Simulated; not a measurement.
# CH2FSi2: results and run times by method

CH2FSi2 (SMILES C#[Si][SiH]F) has 6 atoms, and is taken here as neutral and with spin multiplicity 2. A run at the r²SCAN-D4/def2-SVP level (74 basis functions) took 6.3 s, on 1 thread of an Arm Neoverse V1.

Neighbour distances include: Si–Si 2.24 Å, Si–F 1.65 Å, Si–C 1.72 Å, Si–H 1.48 Å. Single points, run with an electronic-structure code. Settings: unrestricted. Hardware for each run: 1 thread of an Arm Neoverse V1.
- r²SCAN-D4 (def2-SVP, 74 functions; no search from other starts): 6.3 s; energy −717.57445 hartree
- HF (STO-3G, 30 functions): 0.72 s; energy −707.60140 hartree

No cost ratio is given, since the runs differ in settings. ⟨S²⟩ of the unrestricted determinant reaches 2.24, against 0.75 for a pure spin state.

The r²SCAN-D4/def2-SVP run was launched with `dft run input.yaml --threads 1 --pin off --max-ram 2610MiB --events-out events.jsonl --progress --plain --runs-dir runs`.

Times are wall-clock times, each measured once on a shared host, where other jobs can slow it. The program was a development build of December 2026, and later builds may differ in speed. Unless noted, its times include a search for a lower state from other starts. Results belong to these settings; their convergence is not shown here.
